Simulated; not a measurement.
# LiAsH: results and run times by method

LiAsH has 3 atoms, and is taken here with a charge of +1 and with spin multiplicity 3, which need not be its ground state. A run at the CCSD(T)/def2-QZVPP level (154 basis functions) took 21 s, on 1 thread of an Arm Neoverse V2. Every run below took under a minute.

Neighbour distances: Li–As 2.42 Å, As–H 1.54 Å. Single points, computed with an electronic-structure code. Settings: def2-QZVPP (154 functions). Hardware for each run: 1 thread of an Arm Neoverse V2.

| Method | Energy (hartree) | Correlation energy (hartree) | Wall time | Notes |
| --- | --- | --- | --- | --- |
| BLYP | −2243.81311 | – | 4.2 s | unrestricted |
| PBE | −2243.40200 | – | 3.5 s | unrestricted |
| B97M-V | −2243.37233 | – | 14 s | unrestricted |
| r²SCAN | −2243.75176 | – | 8.5 s | unrestricted |
| HF | −2242.05639 | – | 3.0 s | unrestricted |
| B3LYP | −2243.81381 | – | 5.0 s | unrestricted |
| PBE0 | −2243.47238 | – | 4.8 s | unrestricted |
| ωB97M-V | −2243.62665 | – | 17 s | unrestricted |
| B2PLYP | −2243.33736 | – | 8.0 s | 15 frozen orbitals; unrestricted |
| CCSD(T) | −2242.18376 | −0.13363 | 21 s | 15 frozen orbitals; restricted open-shell |

No ratio to PBE is drawn for the higher levels, because of different settings or searches for a lower state.

The CCSD(T) run was launched with `dft run in.yaml --threads 1 --pin off --events-out ev --progress --plain --max-ram 2393MiB`.

Times are wall-clock times, each measured once on a shared host, where other jobs can slow it. The program was a development build of December 2026, and later builds may differ in speed. Unless noted, its times include a search for a lower state from other starts. The results hold for the settings shown, and need not be converged.
